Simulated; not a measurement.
# C2H8BGaS at 2 levels of theory: results, times and hardware

C2H8BGaS (SMILES B[CH2][GaH][CH2]S) has 13 atoms, and is taken here as neutral and with spin multiplicity 1. A run at the r²SCAN-D4/def2-SVP level (132 basis functions) needed 1.5 s, on 2 threads of an Intel Xeon 6975P-C (Granite Rapids).

Neighbour distances include: Ga–C 2.06 Å, C–S 1.84 Å, B–C 1.54 Å, Ga–H 1.60 Å. Single points, computed with an electronic-structure code. Each one ran with 2 threads of an Intel Xeon 6975P-C (Granite Rapids).

| Method | Basis | Energy (hartree) | HOMO–LUMO gap (eV) | Wall time | Notes |
| --- | --- | --- | --- | --- | --- |
| r²SCAN-D4 | def2-SVP (132 functions) | −2428.33018 | 3.16 | 1.5 s | no search from other starts |
| HF | STO-3G (50 functions) | −2397.85322 | – | 0.86 s |  |

No cost ratio is given, since the runs differ in settings.

The r²SCAN-D4/def2-SVP run was launched with `dft run input.yaml --threads 2 --pin off --max-ram 5220MiB --events-out events.jsonl --progress --plain --runs-dir runs`.

Each time is the wall time of a single run on a host shared with other jobs, which makes it rough. The program was a development build of December 2026, and later builds may differ in speed. Unless noted, its times include a search for a lower state from other starts. The results hold for the settings shown, and need not be converged.
